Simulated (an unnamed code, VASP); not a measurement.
# What HSE06 cost for Mg4Cu4S4I4

The system is an interface cell of composition Mg4Cu4S4I4. A run at the HSE06 level (16 atoms, 4×4×2 k mesh) took 45 s in the unnamed code, on one NVIDIA H100 GPU and 2 threads of an AMD EPYC 7R13 (Zen 3).

Cell: 16 atoms, edges of 4.199, 5.939 and 16.185 Å, angles of 90°. Single points, run with the unnamed code. Settings: no spin polarisation. Each run used one NVIDIA H100 GPU and 2 threads of an AMD EPYC 7R13 (Zen 3).

| Method | Basis | k mesh | Gap (eV) | Largest force (eV/Å) | Wall time | Notes |
| --- | --- | --- | --- | --- | --- | --- |
| r²SCAN | PAW (an earlier set), 500 eV | 6×4×2 | 1.76 | 0.161 | 27 s | also forces |
| HSE06 | PAW (an earlier set), 420 eV | 4×4×2 | 2.56 | – | 45 s |  |

No cost ratio is given, since the runs differ in settings.

The cell is the same as above. Single points with forces and stress, computed with VASP 6.6.1. Settings: a 6×4×2 k mesh; no spin polarisation. Hardware for each run: 1 MPI rank on an Intel Xeon (Emerald Rapids).

| Method | Basis | Gap (eV) | Largest force (eV/Å) |
| --- | --- | --- | --- |
| PBEsol | PAW (Cu, I, Mg, S), 520 eV | 1.17 | 0.023 |
| r²SCAN | PAW (Cu, I, Mg, S), 580 eV | 1.76 | 0.183 |

Each step of the r²SCAN (VASP) run was launched with `mpirun -np 1 vasp_std > vasp.out`.

Times are wall-clock times, each measured once on a shared host, where other jobs can slow it. Other jobs may have used the GPU too. The unnamed code was a development build of December 2026, and later builds may differ in speed. Gaps lie between the cell's highest filled and lowest empty level on the k mesh. The results hold for the settings shown, and need not be converged.
